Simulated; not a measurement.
# Timings for C3H9GaO: r²SCAN, CCSD(T) and more

C3H9GaO (SMILES C[CH2][Ga]([CH3])[OH]) has 14 atoms, and is taken here as neutral and with spin multiplicity 1. A run at the CCSD(T)/def2-SVP level (133 basis functions) needed 13 s, on 2 threads of an Intel Xeon 6975P-C (Granite Rapids).

Neighbour distances include: Ga–O 1.81 Å, Ga–C 1.97 to 1.99 Å, C–C 1.53 Å, O–H 0.97 Å. Single points, run with an electronic-structure code. Hardware for each run: 2 threads of an Intel Xeon 6975P-C (Granite Rapids).
- PBE0 (def2-SVPD, 193 functions; also forces): 4.8 s; energy −2118.99360 hartree, HOMO–LUMO gap 7.13 eV, dipole 2.05 D
- MP2 (def2-TZVPP, 298 functions; 13 frozen orbitals): 7.2 s; energy −2118.08147 hartree, correlation energy −1.01290 hartree
- CCSD(T) (def2-SVP, 133 functions; 13 frozen orbitals): 13 s; energy −2117.50511 hartree, correlation energy −0.91174 hartree

No ratio to PBE0/def2-SVPD is drawn for MP2/def2-TZVPP or CCSD(T)/def2-SVP, since the runs differ in settings.

Another geometry was used too. Neighbour distances include: Ga–O 1.73 Å, Ga–C 2.04 to 2.08 Å, C–C 1.53 Å, O–H 0.95 Å. Single point, computed with an electronic-structure code. Settings: def2-SVP (133 functions); no search from other starts. r²SCAN-D4 took 1.4 s on 2 threads of an Intel Xeon 6975P-C (Granite Rapids). Result: energy −2119.32157 hartree.

The CCSD(T)/def2-SVP run was launched with `dft run input.yaml --threads 2 --pin off --max-ram 4350MiB --events-out events.jsonl --progress --plain --runs-dir runs`.

Each time is the wall time of a single run on a shared host, where other jobs can slow it. The times of the program are those of a development build of December 2026. Unless noted, its times include a search for a lower state from other starts. The results hold for the settings shown, and need not be converged.
